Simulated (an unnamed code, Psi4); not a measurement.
# Timings for C4H6O3: M06-L and more

C4H6O3 (SMILES CC(=O)OC(C)=O) has 13 atoms, and is taken here as neutral and with spin multiplicity 3, which need not be its ground state.

Neighbour distances: C–O 1.19 to 1.38 Å, C–C 1.49 Å, C–H 1.09 Å. Single points with forces, run with Psi4 1.11. Settings: 6-31G* (110 functions); unrestricted. Hardware for each run: 1 thread of an Intel Xeon 6975P-C (Granite Rapids).
- M06-L: 1.9 min; energy −381.50478 hartree, dipole 2.83 D
- B3LYP: 67 s; energy −381.53674 hartree, dipole 2.83 D
- PBE0: 63 s; energy −381.11312 hartree, dipole 2.87 D

No ratio to M06-L is drawn for B3LYP or PBE0, since the runs differ in settings.

Another geometry was used too. Neighbour distances: C–O 0.88 to 1.35 Å, C–C 1.56 to 1.60 Å, C–H 0.71 to 1.29 Å. The geometry need not be a minimum. Single point with forces, computed with the unnamed code. Settings: def2-TZVPD (322 functions); unrestricted; B2PLYP (7 frozen orbitals). Result: energy −380.55208 hartree.

The B2PLYP/def2-TZVPD run was launched with `dft run in.yaml --threads 2 --pin off --events-out ev --progress --plain --max-ram 32768MiB --backend cuda --devices 0, --max-vram 18GiB`.

Each time is the wall time of a single run on a shared host, where other jobs can slow it. The results hold for the settings shown, and need not be converged.
